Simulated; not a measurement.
# HTeSO at 6 levels of theory: results, times and hardware

HTeSO (SMILES o1[sH+][te]1) has 4 atoms, and is taken here with a charge of +1 and with spin multiplicity 1. A run at the CCSD(T)/def2-TZVPP level (137 basis functions) took 26 s, on 2 threads of an Arm Neoverse V1.

Neighbour distances: Te–S 2.37 Å, Te–O 2.06 Å, S–O 1.61 Å, S–H 1.37 Å. Single points, run with an electronic-structure code. Settings: def2-TZVPP (137 functions); core potential. Each one ran with 2 threads of an Arm Neoverse V1.

| Method | Energy (hartree) | Correlation energy (hartree) | HOMO–LUMO gap (eV) | Wall time | Notes |
| --- | --- | --- | --- | --- | --- |
| PBE-D4 | −741.49252 | – | – | 1.5 s |  |
| r²SCAN-D4 | −741.77141 | – | – | 3.8 s |  |
| B3LYP-D4 | −741.83778 | – | – | 2.0 s |  |
| PBE0-D4 | −741.52373 | – | 2.98 | 1.9 s |  |
| ωB97M-V | −741.65846 | – | – | 6.0 s |  |
| CCSD(T) | −740.54722 | −0.88371 | – | 26 s | 10 frozen orbitals |

On like hardware and at like settings, r²SCAN-D4 took about 2.5 times as long as PBE-D4, ωB97M-V about 4.0 times and CCSD(T) about 17 times.

The CCSD(T) run was launched with `dft run in.yaml --threads 2 --pin off --events-out ev --progress --plain --max-ram 4352MiB`.

Each time is the wall time of a single run on a host shared with other jobs, which makes it rough. The times of the program are those of a development build of December 2026. Unless noted, its times include a search for a lower state from other starts. Results belong to these settings; their convergence is not shown here.
